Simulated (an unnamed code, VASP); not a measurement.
# How long does r²SCAN take for K3ScCl6?

The system is a crystal of composition K3ScCl6. A relaxation of cell and atoms at the r²SCAN+rVV10 level (10 atoms, 4×4×4 k mesh) took 38 s in the unnamed code, on 4 threads of an Arm Neoverse V2.

Starting cell: 10 atoms, space group Fm-3m, edges of 7.571 Å, angles of 120°, 120° and 90°, 30.68 Å³ per atom. Relaxation of cell and atoms, computed with the unnamed code. Settings: plane waves to 500 eV with PAW; a 4×4×4 k mesh; no spin polarisation. r²SCAN+rVV10 took 38 s on 4 threads of an Arm Neoverse V2. Result: relaxed volume 30.58 Å³/atom, gap 4.56 eV.

The cell is the same as at the start above. Single point with forces and stress, computed with VASP 6.6.1. Settings: plane waves to 500 eV with PAW (Cl, K_sv, Sc_sv); a 4×4×4 k mesh; no spin polarisation; PBEsol. Result: gap 4.09 eV, pressure 0.0 GPa, largest force 0.013 eV/Å.

The r²SCAN+rVV10 run was launched with `dft run input.yaml --threads 4 --pin off --max-ram 4608MiB --backend cpu --events-out ev --progress --plain --runs-dir out`.

Each time is the wall time of a single run on a host shared with other jobs, which makes it rough. The times of the unnamed code are those of a development build of December 2026. Gaps are read on the k mesh, which can miss the band edges. Results belong to these settings; their convergence is not shown here.
